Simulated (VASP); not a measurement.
# Zr9C9 at 2 levels of theory: results, times and hardware

The system is a slab of composition Zr9C9. A run at the r²SCAN+rVV10 level (18 atoms, 9×9×1 k mesh) took 85 min in VASP, with 1 MPI rank on an Intel Xeon.

Cell: 18 atoms, edges of 3.330, 3.330 and 32.836 Å, angles of 90°. Single point with forces, stress and fields on a grid, run with VASP 6.6.1. Settings: plane waves to 520 eV with PAW (C, Zr_sv); an 8×8×1 k mesh; no spin polarisation. PBE took 21 min with 1 MPI rank on an AMD EPYC (Zen 5). Result: no gap, largest force 0.013 eV/Å.

Another structure of this composition: 18 atoms, edges of 3.326, 3.326 and 32.813 Å, angles of 90°. Single point with forces and stress, run with VASP 6.6.1. Settings: plane waves to 580 eV with PAW (C, Zr_sv); a 9×9×1 k mesh; no spin polarisation. r²SCAN+rVV10 took 85 min with 1 MPI rank on an Intel Xeon. Result: no gap, largest force 0.077 eV/Å.

The time of r²SCAN+rVV10 includes a first step with PBE, which took 25 min.

Each step of the r²SCAN+rVV10 run was launched with `mpirun -np 1 vasp_std > vasp.out`.

Times are wall-clock times, each measured once on a host shared with other jobs, which makes it rough. The results hold for the settings shown, and need not be converged.
